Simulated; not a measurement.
# The cost of calculations on C4H6OS2

C4H6OS2 (SMILES C=CSSCC=O) has 13 atoms, and is taken here as neutral and with spin multiplicity 1. A run at the r²SCAN-D4/def2-SVP level (136 basis functions) finished in 1.6 s, on 4 threads of an Arm Neoverse V2. Every run below took under ten seconds.

Neighbour distances include: S–S 2.03 Å, C–S 1.77 to 1.84 Å, C–O 1.20 Å, C–C 1.32 to 1.50 Å. Single points, run with an electronic-structure code. Each one ran with 4 threads of an Arm Neoverse V2.

| Method | Basis | Energy (hartree) | Wall time | Notes |
| --- | --- | --- | --- | --- |
| r²SCAN-D4 | def2-SVP (136 functions) | −1026.99523 | 1.6 s | no search from other starts |
| HF | STO-3G (49 functions) | −1013.23720 | 0.16 s |  |

No ratio is drawn from the two times, since the runs differ in settings.

The r²SCAN-D4/def2-SVP run was launched with `dft run input.yaml --threads 4 --pin off --max-ram 7830MiB --events-out events.jsonl --progress --plain --runs-dir runs`.

Times are wall-clock times, each measured once on a shared host, where other jobs can slow it. The times of the program are those of a development build of December 2026. Unless noted, its times include a search for a lower state from other starts. Results belong to these settings; their convergence is not shown here.
